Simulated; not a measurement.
# SiNHSO at 2 levels of theory: results, times and hardware

SiNHSO has 5 atoms, and is taken here as neutral and with spin multiplicity 3, which need not be its ground state. A run at the r²SCAN-D4/def2-SVP level (69 basis functions) took 3.6 s, on 1 thread of an Arm Neoverse V1. Every run below took under ten seconds.

Neighbour distances: N–S 1.54 Å, Si–O 1.51 Å, N–H 1.02 Å. No bond of normal length joins NHS and SiO, which come within 1.77 Å. Single points, run with an electronic-structure code. Settings: unrestricted. Each one ran with 1 thread of an Arm Neoverse V1.
- r²SCAN-D4 (def2-SVP, 69 functions; no search from other starts): 3.6 s; energy −817.75296 hartree
- HF (STO-3G, 29 functions): 1.3 s; energy −806.82216 hartree

No cost ratio is given, since the runs differ in settings.

The r²SCAN-D4/def2-SVP run was launched with `dft run input.yaml --threads 1 --pin off --max-ram 2610MiB --events-out events.jsonl --progress --plain --runs-dir runs`.

Times are wall-clock times, each measured once on a host shared with other jobs, which makes it rough. The program was a development build of December 2026, and later builds may differ in speed. Unless noted, its times include a search for a lower state from other starts. The results hold for the settings shown, and need not be converged.
